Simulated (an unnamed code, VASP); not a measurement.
# How long does r²SCAN take for CsLuS2?

The system is a crystal of composition CsLuS2. A relaxation of cell and atoms at the r²SCAN+rVV10 level (8 atoms, 6×6×6 k mesh) took 68 s in the unnamed code, on 4 threads of an Intel Xeon Platinum 8375C (Ice Lake).

Starting cell: 8 atoms, space group I4_1/amd, edges of 7.468 Å, angles of 131.9°, 131.9° and 70.4°, 28.29 Å³ per atom. Relaxation of cell and atoms, run with the unnamed code. Settings: plane waves to 500 eV with PAW; a 6×6×6 k mesh; no spin polarisation. r²SCAN+rVV10 took 68 s on 4 threads of an Intel Xeon Platinum 8375C (Ice Lake). Result: relaxed volume 28.94 Å³/atom, gap 1.88 eV.

The cell is the same as at the start above. Single point with forces and stress, computed with VASP 6.6.1. Settings: plane waves to 600 eV with PAW (Cs_sv, Lu, S); a 6×6×6 k mesh; no spin polarisation; PBEsol. Result: gap 1.40 eV, pressure 0.2 GPa, largest force 0.023 eV/Å.

The r²SCAN+rVV10 run was launched with `dft run input.yaml --threads 4 --pin off --max-ram 4608MiB --backend cpu --events-out ev --progress --plain --runs-dir out`.

Each time is the wall time of a single run on a host shared with other jobs, which makes it rough. The times of the unnamed code are those of a development build of December 2026. Gaps are read on the k mesh, which can miss the band edges. Results belong to these settings; their convergence is not shown here.
